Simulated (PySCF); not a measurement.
# Timings for C8H11BO: CAM-B3LYP and PBE0

C8H11BO (SMILES CCOBc1ccccc1) has 21 atoms, and is taken here as neutral and with spin multiplicity 1. An NMR calculation at the PBE0/pcSseg-1 level (225 basis functions) needed 42 s in PySCF, on 1 thread of an Arm Neoverse V2.

Neighbour distances include: C–O 1.41 Å, B–O 1.35 Å, C–C 1.39 to 1.51 Å, B–C 1.56 Å. NMR calculations, computed with PySCF 2.14.0 (with in-house routines). Settings: pcSseg-1 (225 functions); density fitting. Each one ran with 1 thread of an Arm Neoverse V2.

| Method | Mean C shielding (ppm) | Mean H shielding (ppm) | HOMO–LUMO gap (eV) | Wall time | Notes |
| --- | --- | --- | --- | --- | --- |
| CAM-B3LYP | 64.2 | 26.20 | 8.37 | 53 s |  |
| PBE0 | 69.0 | 26.11 | 6.11 | 42 s | also field gradients |

No cost ratio is given, since the runs differ in settings.

Times are wall-clock times, each measured once on a shared host, where other jobs can slow it. The results hold for the settings shown, and need not be converged.
